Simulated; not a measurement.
# How long does PBE0 take for C10H20GeO2?

C10H20GeO2 has 33 atoms, and is taken here as neutral and with spin multiplicity 3, which need not be its ground state. A run at the PBE0-D4/def2-SVP level (300 basis functions) finished in 27 s, on 4 threads of an Arm Neoverse V2.

Neighbour distances include: Ge–O 1.78 to 1.79 Å, Ge–C 1.93 to 1.94 Å, C–O 1.42 to 1.43 Å, C–C 1.34 to 1.52 Å. Single points, computed with an electronic-structure code. Settings: def2-SVP (300 functions); unrestricted; no search from other starts. Each run used 4 threads of an Arm Neoverse V2.
- PBE-D4 (started from an earlier run): 12 s; energy −2618.74460 hartree
- r²SCAN-D4 (started from an earlier run): 27 s; energy −2619.42980 hartree
- PBE0-D4: 27 s; energy −2618.87270 hartree

No ratio to PBE-D4 is drawn for r²SCAN-D4 or PBE0-D4, because of different settings or a start from an earlier run.

The PBE0-D4 run was launched with `dft run in.yaml --threads 4 --pin off --events-out ev --progress --plain --max-ram 6963MiB`.

Each time is the wall time of a single run on a host shared with other jobs, which makes it rough. The times of the program are those of a development build of December 2026. The results hold for the settings shown, and need not be converged.
